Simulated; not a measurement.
How long does r²SCAN take for Cs7Pb8Cl23?

The system is a supercell of composition Cs7Pb8Cl23. A run at the r²SCAN level (38 atoms, 1×1×1 shifted k mesh) took 48 s, on 7 threads of an Arm Neoverse V2. Every run below took under five minutes.

Starting cell: 38 atoms, edges of 11.234 Å, angles of 90°, 37.31 Å³ per atom. Relaxation of the atoms, run with an electronic-structure code. Further output: populations. Settings: plane waves to 420 eV with PAW; a 1×1×1 shifted k mesh; no spin polarisation; symmetry off. PBEsol took 2.3 min on 7 threads of an Arm Neoverse V2. Result: gap 2.84 eV.

Cell: 38 atoms, edges of 11.234 Å, angles of 90°, 37.31 Å³ per atom. Its atoms' positions may differ from those above. Single point with forces, populations and analysis of states, run with an electronic-structure code. Settings: plane waves to 500 eV with PAW; a 1×1×1 shifted k mesh; no spin polarisation; symmetry off. r²SCAN took 48 s on 7 threads of an Arm Neoverse V2. Result: gap 3.15 eV, largest force 0.087 eV/Å.

The r²SCAN run was launched with:
    dft run in.yaml --threads 7 --pin off --max-ram 13300MiB --runs-dir r --events-out ev --progress --plain

Each time is the wall time of a single run on a host shared with other jobs, which makes it rough. The times of the program are those of a development build of December 2026. Gaps lie between the cell's highest filled and lowest empty level on the k mesh. The results hold for the settings shown, and need not be converged.
